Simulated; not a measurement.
CH4NaS at 6 levels of theory: results, times and hardware

CH4NaS has 7 atoms, and is taken here with a charge of +1 and with spin multiplicity 1. A run at the CCSD(T)/def2-TZVPP level (161 basis functions) finished in 29 s, on 2 threads of an Arm Neoverse V1. Every run below took under a minute.

Neighbour distances: Na–S 2.76 Å, C–S 1.61 Å, C–H 1.09 Å, H–H 0.75 Å. No bond of normal length joins CH2NaS and H2, which come within 3.00 Å. Single points, run with an electronic-structure code. Settings: def2-TZVPP (161 functions). Each run used 2 threads of an Arm Neoverse V1.

Method     Energy (hartree)  Correlation energy (hartree)  HOMO–LUMO gap (eV)  Wall time  Notes
PBE-D4     −600.42986        –                             –                   1.9 s
r²SCAN-D4  −600.69163        –                             –                   3.7 s
B3LYP-D4   −600.81915        –                             –                   2.5 s
PBE0-D4    −600.48172        –                             4.68                2.3 s
ωB97M-V    −600.70709        –                             –                   8.0 s
CCSD(T)    −599.96826        −0.58339                      –                   29 s       7 frozen orbitals

With matching settings and hardware, r²SCAN-D4 took about 2.0 times as long as PBE-D4, ωB97M-V about 4.3 times and CCSD(T) about 15 times.

The CCSD(T) run was launched with:
    dft run in.yaml --threads 2 --pin off --events-out ev --progress --plain --max-ram 4352MiB

Each time is the wall time of a single run on a host shared with other jobs, which makes it rough. The program was a development build of December 2026, and later builds may differ in speed. Unless noted, its times include a search for a lower state from other starts. The results hold for the settings shown, and need not be converged.
